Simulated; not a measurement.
LiGe: results and run times by method

LiGe has 2 atoms, and is taken here with a charge of −1 and with spin multiplicity 1. A run at the CCSDT(Q)/aug-cc-pVDZ level (59 basis functions) needed 26 s, on 1 thread of an Arm Neoverse V2.

Neighbour distances: Li–Ge 2.50 Å. Single points, run with an electronic-structure code. Each run used 1 thread of an Arm Neoverse V2.

Method    Basis                       Energy (hartree)  Correlation energy (hartree)  Wall time  Notes
PBE       aug-cc-pVDZ (59 functions)  −2084.12245       –                             36 s       unrestricted
r²SCAN    aug-cc-pVDZ (59 functions)  −2084.44399       –                             73 s       unrestricted; also forces
HF        aug-cc-pVDZ (59 functions)  −2082.77020       –                             8.0 s      unrestricted
B3LYP     aug-cc-pVDZ (59 functions)  −2084.51403       –                             42 s       unrestricted
BHLYP     aug-cc-pVDZ (59 functions)  −2084.43507       –                             49 s       unrestricted
ωB97M-V   aug-cc-pVDZ (59 functions)  −2084.32826       –                             1.7 min    unrestricted; also forces
B2PLYP    aug-cc-pVDZ (59 functions)  −2084.02016       –                             75 s       15 frozen orbitals; unrestricted
RPA@PBE   aug-cc-pVDZ (59 functions)  −2082.90821       −0.17716                      45 s       15 frozen orbitals; unrestricted
CCSD(T)   aug-cc-pVDZ (59 functions)  −2082.83815       −0.12905                      17 s       15 frozen orbitals; also forces
CCSDT     STO-3G (23 functions)       −2058.93407       −0.08917                      0.18 s     15 frozen orbitals; no search from other starts
CCSDT(Q)  aug-cc-pVDZ (59 functions)  −2082.84464       −0.13554                      26 s       15 frozen orbitals

No ratio to PBE/aug-cc-pVDZ is drawn for the higher levels, because of different settings or searches for a lower state. The highest filled level lies above zero in at least one run, where the extra charge is then held only by the finite basis. ⟨S²⟩ of the unrestricted determinant reaches 1.95, against 0.00 for a pure spin state. CCSDT(Q)/aug-cc-pVDZ lies 6.49 millihartree below CCSD(T)/aug-cc-pVDZ. The T1 diagnostic reaches 0.063, so coupled cluster is less dependable here than usual.

The CCSDT(Q)/aug-cc-pVDZ run was launched with:
    dft run in.yaml --threads 1 --pin off --events-out ev --progress --plain --max-ram 2393MiB

Times are wall-clock times, each measured once on a shared host, where other jobs can slow it. The times of the program are those of a development build of December 2026. Unless noted, its times include a search for a lower state from other starts. The results hold for the settings shown, and need not be converged.
